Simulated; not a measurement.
# HfH2 at 2 levels of theory: results, times and hardware

The system is a crystal of composition HfH2. A run at the r²SCAN level (6 atoms, 12×12×6 k mesh) took 25 s, on 1 thread of an Intel Xeon Platinum 8259CL (Cascade Lake). Every run below took under five minutes.

Cell: 6 atoms, space group P6_3mc, edges of 3.303, 3.303 and 5.838 Å, angles of 90°, 90° and 120°, 9.19 Å³ per atom. Single points with forces and stress, run with an electronic-structure code. Settings: a 12×12×6 k mesh; no spin polarisation. Each one ran with 1 thread of an Intel Xeon Platinum 8259CL (Cascade Lake).

| Method | Basis | Gap (eV) | Pressure (GPa) | Largest force (eV/Å) | Wall time | Notes |
| --- | --- | --- | --- | --- | --- | --- |
| PBE | PAW, 420 eV | none | 0.0 | 0.004 | 1.9 min | also bands on a path, DOS, Bader charges, populations and fields on a grid |
| r²SCAN | PAW, 500 eV | none | −2.0 | 0.148 | 25 s |  |

No cost ratio is given, since the runs differ in settings.

The r²SCAN run was launched with `dft run input.yaml --threads 1 --pin off --max-ram 2560MiB --backend cpu --events-out ev --progress --plain --runs-dir out`.

Each time is the wall time of a single run on a host shared with other jobs, which makes it rough. The program was a development build of December 2026, and later builds may differ in speed. Results belong to these settings; their convergence is not shown here.
